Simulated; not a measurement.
# Timings for C2H2FSe: HF and r²SCAN

C2H2FSe has 6 atoms, and is taken here with a charge of −1 and with spin multiplicity 1. A run at the r²SCAN-D4/def2-SVPD level (120 basis functions) took 1.8 s, on 2 threads of an Arm Neoverse V1. Every run below took under ten seconds.

Neighbour distances: C–F 1.30 Å, C–C 1.19 Å, Se–H 1.38 Å, C–H 1.05 Å. No bond of normal length joins C2HF and HSe, which come within 2.66 Å. Single points, computed with an electronic-structure code. Each one ran with 2 threads of an Arm Neoverse V1.

| Method | Basis | Energy (hartree) | Wall time | Notes |
| --- | --- | --- | --- | --- |
| r²SCAN-D4 | def2-SVPD (120 functions) | −2578.23395 | 1.8 s | no search from other starts |
| HF | STO-3G (35 functions) | −2547.29174 | 0.14 s |  |

No ratio is drawn from the two times, since the runs differ in settings.

The r²SCAN-D4/def2-SVPD run was launched with `dft run input.yaml --threads 2 --pin off --max-ram 4350MiB --events-out events.jsonl --progress --plain --runs-dir runs`.

Times are wall-clock times, each measured once on a shared host, where other jobs can slow it. The times of the program are those of a development build of December 2026. Unless noted, its times include a search for a lower state from other starts. Results belong to these settings; their convergence is not shown here.
